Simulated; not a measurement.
The cost of calculations on Mo2N2

Mo2N2 has 4 atoms, and is taken here as neutral and with spin multiplicity 1. A run at the RPA@PBE/def2-TZVP level (142 basis functions) needed 3.2 s, on 4 threads of an Arm Neoverse V2, building on an earlier run. Every run below took under ten seconds.

Neighbour distances: Mo–Mo 2.24 Å, Mo–N 1.66 to 2.76 Å. Single points, computed with an electronic-structure code. Settings: def2-TZVP (142 functions); no search from other starts; core potential; started from an earlier run. Each run used 4 threads of an Arm Neoverse V2.

Method      Energy (hartree)  Correlation energy (hartree)  HOMO–LUMO gap (eV)  Wall time  Notes
PBE-D4      −245.87872        –                             1.10                1.1 s
r²SCAN-D4   −245.91254        –                             1.27                2.2 s
HF          −243.75349        –                             6.14                1.6 s
B3LYP-D4    −245.93824        –                             2.06                1.7 s
PBE0-D4     −245.72638        –                             2.38                1.4 s
r²SCAN0-D4  −245.73798        –                             2.51                2.6 s
B2PLYP      −245.67780        –                             –                   2.8 s      2 frozen orbitals
MP2         −245.21721        −1.46370                      –                   3.0 s      2 frozen orbitals
RPA@PBE     −245.58905        −1.91563                      –                   3.2 s      2 frozen orbitals

No ratio to PBE-D4 is drawn for the higher levels, because of a start from an earlier run.

The RPA@PBE run was launched with:
    dft run in.yaml --threads 4 --pin off --events-out ev --progress --plain --max-ram 3916MiB

Each time is the wall time of a single run on a shared host, where other jobs can slow it. The times of the program are those of a development build of December 2026. The results hold for the settings shown, and need not be converged.
